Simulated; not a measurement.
The cost of calculations on CH2FOSe

CH2FOSe has 6 atoms, and is taken here as neutral and with spin multiplicity 2. A run at the r²SCAN-D4/def2-SVP level (84 basis functions) needed 2.8 s, on 2 threads of an Arm Neoverse V1.

Neighbour distances: C–F 1.34 Å, C–O 1.18 Å, Se–H 1.44 Å, C–H 1.10 Å. No bond of normal length joins CHFO and HSe, which come within 2.66 Å. Single points, run with an electronic-structure code. Settings: unrestricted. Each one ran with 2 threads of an Arm Neoverse V1.

Method     Basis                    Energy (hartree)  Wall time  Notes
r²SCAN-D4  def2-SVP (84 functions)  −2615.31650       2.8 s      no search from other starts
HF         STO-3G (35 functions)    −2583.92629       0.72 s

No ratio is drawn from the two times, since the runs differ in settings.

The r²SCAN-D4/def2-SVP run was launched with:
    dft run input.yaml --threads 2 --pin off --max-ram 4350MiB --events-out events.jsonl --progress --plain --runs-dir runs

Times are wall-clock times, each measured once on a shared host, where other jobs can slow it. The program was a development build of December 2026, and later builds may differ in speed. Unless noted, its times include a search for a lower state from other starts. Results belong to these settings; their convergence is not shown here.
